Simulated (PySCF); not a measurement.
# C5H3F2OS at 3 levels of theory: results, times and hardware

C5H3F2OS (SMILES FC(F)c1ccoc1[S-]) has 12 atoms, and is taken here with a charge of −1 and with spin multiplicity 1. A TDDFT calculation at the PBE0/def2-SVPD level (220 basis functions) needed 31 s in PySCF, on 1 thread of an Intel Xeon at 2.6 GHz. Every run below took under a minute.

Neighbour distances include: C–S 1.67 Å, C–F 1.38 Å, C–O 1.36 Å, C–C 1.35 to 1.46 Å. TDDFT calculations with polarisability, computed with PySCF 2.14.0 (with in-house routines). Settings: density fitting. Each run used 1 thread of an Intel Xeon at 2.6 GHz.

| Method | Basis | Lowest singlet excitation (eV) | HOMO–LUMO gap (eV) | Wall time | Notes |
| --- | --- | --- | --- | --- | --- |
| BP86 | pcseg-1 (145 functions) | 4.09 | 3.51 | 27 s | 3 singlets and 2 triplets; Tamm–Dancoff; also fields on a grid |
| LC-ωPBE | def2-SVPD (220 functions) | 4.65 | 8.80 | 50 s | 3 singlets and 2 triplets |
| PBE0 | def2-SVPD (220 functions) | 4.11 | 5.02 | 31 s | 6 singlets and 2 triplets |

No ratio to BP86/pcseg-1 is drawn for LC-ωPBE/def2-SVPD or PBE0/def2-SVPD, since the runs differ in settings.

Each time is the wall time of a single run on a host shared with other jobs, which makes it rough. The results hold for the settings shown, and need not be converged.
